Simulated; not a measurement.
Timings for C6H9NO: r²SCAN, CCSD(T) and more

C6H9NO (SMILES NC1=CCCC=C1O) has 17 atoms, and is taken here as neutral and with spin multiplicity 1. A run at the CCSD(T)/def2-SVP level (157 basis functions) finished in 2.5 min, on 2 threads of an Intel Xeon at 2.5 GHz (Skylake/Cascade Lake). Every run below took under five minutes.

Neighbour distances include: C–O 1.36 Å, C–N 1.42 Å, C–C 1.36 to 1.54 Å, O–H 0.99 Å. Single points, computed with an electronic-structure code. Each run used 2 threads of an Intel Xeon at 2.5 GHz (Skylake/Cascade Lake).

Method   Basis                       Energy (hartree)  Correlation energy (hartree)  Wall time  Notes
MP2      def2-TZVPP (374 functions)  −363.28590        −1.42778                      57 s       8 frozen orbitals
CCSD(T)  def2-SVP (157 functions)    −362.72005        −1.26855                      2.5 min    8 frozen orbitals

No ratio is drawn from the two times, since the runs differ in settings.

Another geometry was used too. Neighbour distances include: C–O 1.37 Å, C–N 1.41 Å, C–C 1.33 to 1.53 Å, O–H 0.97 Å. Single point, run with an electronic-structure code. Settings: def2-SVP (157 functions); no search from other starts. r²SCAN-D4 took 6.0 s on 2 threads of an Intel Xeon at 2.5 GHz (Skylake/Cascade Lake). Result: energy −363.52896 hartree, HOMO–LUMO gap 3.65 eV.

The CCSD(T)/def2-SVP run was launched with:
    dft run input.yaml --threads 2 --pin off --max-ram 5220MiB --events-out events.jsonl --progress --plain --runs-dir runs

Each time is the wall time of a single run on a host shared with other jobs, which makes it rough. The times of the program are those of a development build of December 2026. Unless noted, its times include a search for a lower state from other starts. Results belong to these settings; their convergence is not shown here.
